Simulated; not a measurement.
# The cost of calculations on B8H7Cl

B8H7Cl has 16 atoms, and is taken here with a charge of −2 and with spin multiplicity 1. A run at the RPA@PBE/def2-SVPD level (243 basis functions) needed 12 s, on 4 threads of an Arm Neoverse V1, building on an earlier run. Every run below took under a minute.

Neighbour distances: B–Cl 1.89 Å, B–B 1.61 to 1.91 Å, B–H 1.22 to 1.23 Å. Single points, computed with an electronic-structure code. Settings: no search from other starts; started from an earlier run. Each run used 4 threads of an Arm Neoverse V1.

| Method | Basis | Energy (hartree) | Correlation energy (hartree) | HOMO–LUMO gap (eV) | Wall time | Notes |
| --- | --- | --- | --- | --- | --- | --- |
| PBE-D4 | def2-TZVPD (405 functions) | −662.89469 | – | 1.50 | 13 s | also forces |
| r²SCAN-D4 | def2-TZVPD (405 functions) | −663.23620 | – | 2.03 | 17 s |  |
| HF | def2-TZVPD (405 functions) | −661.07851 | – | 5.59 | 12 s |  |
| PBE0-D4 | def2-TZVPD (405 functions) | −662.98547 | – | 2.75 | 24 s |  |
| ωB97M-V | def2-TZVPD (405 functions) | −663.25615 | – | 5.03 | 50 s |  |
| ωB97X-V | def2-TZVPD (405 functions) | −663.28699 | – | 5.64 | 43 s |  |
| MP2 | def2-SVPD (243 functions) | −661.71499 | −0.97753 | – | 6.5 s | 13 frozen orbitals |
| RPA@PBE | def2-SVPD (243 functions) | −662.26630 | −1.58270 | – | 12 s | 13 frozen orbitals |

No ratio to PBE-D4/def2-TZVPD is drawn for the higher levels, since the runs differ in settings. The highest filled level lies above zero in at least one run, where the extra charge is then held only by the finite basis.

The RPA@PBE/def2-SVPD run was launched with `dft run in.yaml --threads 4 --pin off --events-out ev --progress --plain --max-ram 4787MiB`.

Times are wall-clock times, each measured once on a host shared with other jobs, which makes it rough. The times of the program are those of a development build of December 2026. The results hold for the settings shown, and need not be converged.
